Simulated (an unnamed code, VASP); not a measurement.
# BaTl2Br4: results and run times by method

The system is a crystal of composition BaTl2Br4. A relaxation of cell and atoms at the r²SCAN+rVV10 level (7 atoms, 4×4×4 k mesh) finished in 45 min in VASP, with 1 MPI rank on an Intel Xeon.

Starting cell: 7 atoms, space group I4/mmm, edges of 6.683 Å, angles of 108.6°, 108.6° and 111.2°, 32.81 Å³ per atom. Relaxation of cell and atoms, computed with VASP 6.6.1. Settings: plane waves to 550 eV with PAW (Ba_sv, Br, Tl_d); a 4×4×4 k mesh; no spin polarisation. r²SCAN+rVV10 took 45 min with 1 MPI rank on an Intel Xeon. Result: relaxed volume 34.06 Å³/atom, gap 1.99 eV.

The time of r²SCAN+rVV10 includes a first relaxation with PBE, which took 5.5 min.

Starting cell: 7 atoms, edges of 6.668, 6.599 and 6.643 Å, angles of 107.2°, 108.9° and 112.4°, 32.02 Å³ per atom. Relaxation of cell and atoms, computed with the unnamed code. Settings: plane waves to 420 eV with PAW; a 4×4×4 k mesh; no spin polarisation; PBEsol. Result: relaxed volume 32.81 Å³/atom, gap 1.36 eV.

Each step of the r²SCAN+rVV10 run was launched with `mpirun -np 1 vasp_std > vasp.out`.

Each time is the wall time of a single run on a shared host, where other jobs can slow it. Gaps are read on the k mesh, which can miss the band edges. Results belong to these settings; their convergence is not shown here.
